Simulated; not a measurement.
The cost of calculations on TiMo3Si8

The system is a crystal of composition TiMo3Si8. A run at the r²SCAN level (12 atoms, 8×8×6 k mesh) needed 6.6 min, on 1 thread of an Intel Xeon at 2.5 GHz (Skylake/Cascade Lake). Every run below took under ten minutes.

Cell: 12 atoms, space group P4/mmm, edges of 4.551, 4.551 and 7.948 Å, angles of 90°, 13.72 Å³ per atom. Single points with forces and stress, computed with an electronic-structure code. Settings: no spin polarisation. Hardware for each run: 1 thread of an Intel Xeon at 2.5 GHz (Skylake/Cascade Lake).

Method  Basis        k mesh  Gap (eV)  Pressure (GPa)  Largest force (eV/Å)  Wall time  Notes
PBE     PAW, 420 eV  6×6×4   none      0.1             0.023                 26 s
r²SCAN  PAW, 500 eV  8×8×6   none      −3.3            0.066                 6.6 min    also bands on a path, DOS, populations and fields on a grid

No cost ratio is given, since the runs differ in settings.

The r²SCAN run was launched with:
    dft run input.yaml --threads 1 --pin off --max-ram 2560MiB --backend cpu --events-out ev --progress --plain --runs-dir out

Times are wall-clock times, each measured once on a host shared with other jobs, which makes it rough. The program was a development build of December 2026, and later builds may differ in speed. Results belong to these settings; their convergence is not shown here.
